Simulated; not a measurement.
# How long does r²SCAN take for CH4AlB?

CH4AlB (SMILES C=[BH-][AlH+]) has 7 atoms, and is taken here as neutral and with spin multiplicity 1. A run at the r²SCAN-D4/def2-SVP level (66 basis functions) finished in 2.5 s, on 1 thread of an Intel Xeon at 2.5 GHz (Skylake/Cascade Lake).

Neighbour distances include: Al–B 1.99 Å, B–C 1.44 Å, Al–H 1.62 Å, C–H 1.08 to 1.09 Å. Single points, computed with an electronic-structure code. Each run used 1 thread of an Intel Xeon at 2.5 GHz (Skylake/Cascade Lake).

| Method | Basis | Energy (hartree) | Wall time | Notes |
| --- | --- | --- | --- | --- |
| r²SCAN-D4 | def2-SVP (66 functions) | −307.49393 | 2.5 s | no search from other starts |
| HF | STO-3G (23 functions) | −302.98727 | 0.26 s |  |

No cost ratio is given, since the runs differ in settings.

The r²SCAN-D4/def2-SVP run was launched with `dft run input.yaml --threads 1 --pin off --max-ram 2610MiB --events-out events.jsonl --progress --plain --runs-dir runs`.

Times are wall-clock times, each measured once on a shared host, where other jobs can slow it. The program was a development build of December 2026, and later builds may differ in speed. Unless noted, its times include a search for a lower state from other starts. The results hold for the settings shown, and need not be converged.
